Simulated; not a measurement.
# C2Br4: results and run times by method

C2Br4 has 6 atoms, and is taken here with a charge of +1 and with spin multiplicity 2. A run at the CCSD(T)/def2-TZVPP level (254 basis functions) finished in 62 s, on one NVIDIA H100 GPU and 2 threads of an AMD EPYC 7R13 (Zen 3).

Neighbour distances: C–Br 1.87 Å, C–C 1.34 Å. Single points, computed with an electronic-structure code. Settings: unrestricted.

| Method | Basis | Energy (hartree) | Correlation energy (hartree) | Wall time | Hardware | Notes |
| --- | --- | --- | --- | --- | --- | --- |
| PBE-D4 | def2-TZVPP (254 functions) | −10370.88796 | – | 90 s | 2 threads, AMD EPYC 7R13 (Zen 3) |  |
| r²SCAN-D4 | def2-TZVPP (254 functions) | −10372.40106 | – | 2.5 min | 2 threads, AMD EPYC 7R13 (Zen 3) |  |
| B3LYP-D4 | def2-TZVPP (254 functions) | −10372.61839 | – | 69 s | 2 threads, AMD EPYC 7R13 (Zen 3) |  |
| PBE0-D4 | def2-TZVPP (254 functions) | −10371.22493 | – | 59 s | 2 threads, AMD EPYC 7R13 (Zen 3) |  |
| ωB97M-V | def2-TZVPP (254 functions) | −10371.89450 | – | 72 s | 2 threads, AMD EPYC 7R13 (Zen 3) |  |
| B2PLYP | def2-TZVPP (254 functions) | −10370.89697 | – | 42 s | 2 threads, AMD EPYC 7R13 (Zen 3) | 38 frozen orbitals |
| MP2 | def2-QZVPP (470 functions) | −10367.93521 | −2.68736 | 36 s | 1 × NVIDIA H100 + 2 threads, AMD EPYC 7R13 (Zen 3) | 38 frozen orbitals |
| CCSD(T) | def2-TZVPP (254 functions) | −10366.52135 | −1.47448 | 62 s | 1 × NVIDIA H100 + 2 threads, AMD EPYC 7R13 (Zen 3) | 38 frozen orbitals |

No ratio to PBE-D4/def2-TZVPP is drawn for the higher levels, because of different hardware or settings or searches for a lower state.

The CCSD(T)/def2-TZVPP run was launched with `dft run in.yaml --threads 2 --pin off --events-out ev --progress --plain --max-ram 32768MiB --backend cuda --devices 0, --max-vram 18GiB`.

Each time is the wall time of a single run on a host shared with other jobs, which makes it rough. Other jobs may have used the GPU too. The program was a development build of December 2026, and later builds may differ in speed. Unless noted, its times include a search for a lower state from other starts. Results belong to these settings; their convergence is not shown here.
